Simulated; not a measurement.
# What PBE and B97M-V cost for CH3F3GeO

CH3F3GeO (SMILES FC(F)(F)[O][GeH3]) has 9 atoms, and is taken here as neutral and with spin multiplicity 3, which need not be its ground state. A run at the B97M-V/cc-pVTZ-DK level (235 basis functions) finished in 35 s, on 4 threads of an Arm Neoverse V1. Every run below took under a minute.

Neighbour distances: Ge–O 1.82 Å, C–F 1.33 to 1.35 Å, C–O 1.32 Å, Ge–H 1.53 Å. Single points, computed with an electronic-structure code. Settings: unrestricted. Each one ran with 4 threads of an Arm Neoverse V1.
- PBE-D4 (x2c-TZVPPall, 245 functions; density fitting; also forces): 13 s; energy −2513.08042 hartree, dipole 0.36 D
- B97M-V (cc-pVTZ-DK, 235 functions): 35 s; energy −2513.11544 hartree

No ratio is drawn from the two times, since the runs differ in settings.

The B97M-V/cc-pVTZ-DK run was launched with `dft run in.yaml --threads 4 --pin off --events-out ev --progress --plain --max-ram 10444MiB`.

Each time is the wall time of a single run on a shared host, where other jobs can slow it. The program was a development build of December 2026, and later builds may differ in speed. Unless noted, its times include a search for a lower state from other starts. The results hold for the settings shown, and need not be converged.
